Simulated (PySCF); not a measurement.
# Timings for C7H7S: PBE and PBE0

C7H7S (SMILES C=Cc1cccc[s+]1) has 15 atoms, and is taken here with a charge of +1 and with spin multiplicity 1. An NMR calculation at the PBE0/pcSseg-1 level (178 basis functions) took 30 s in PySCF, on 1 thread of an Arm Neoverse V1. Every run below took under a minute.

Neighbour distances: C–S 1.70 to 1.72 Å, C–C 1.34 to 1.44 Å, C–H 1.08 Å. NMR calculations with field gradients and a triplet excitation, run with PySCF 2.14.0 (with in-house routines). Settings: pcSseg-1 (178 functions); density fitting. Hardware for each run: 1 thread of an Arm Neoverse V1.
- PBE: 36 s; mean C shielding 31.7 ppm, mean H shielding 23.38 ppm, HOMO–LUMO gap 2.57 eV
- PBE0 (also fields on a grid): 30 s; mean C shielding 33.1 ppm, mean H shielding 23.31 ppm, HOMO–LUMO gap 4.19 eV

No ratio is drawn from the two times, since the runs differ in settings.

Times are wall-clock times, each measured once on a shared host, where other jobs can slow it. The results hold for the settings shown, and need not be converged.
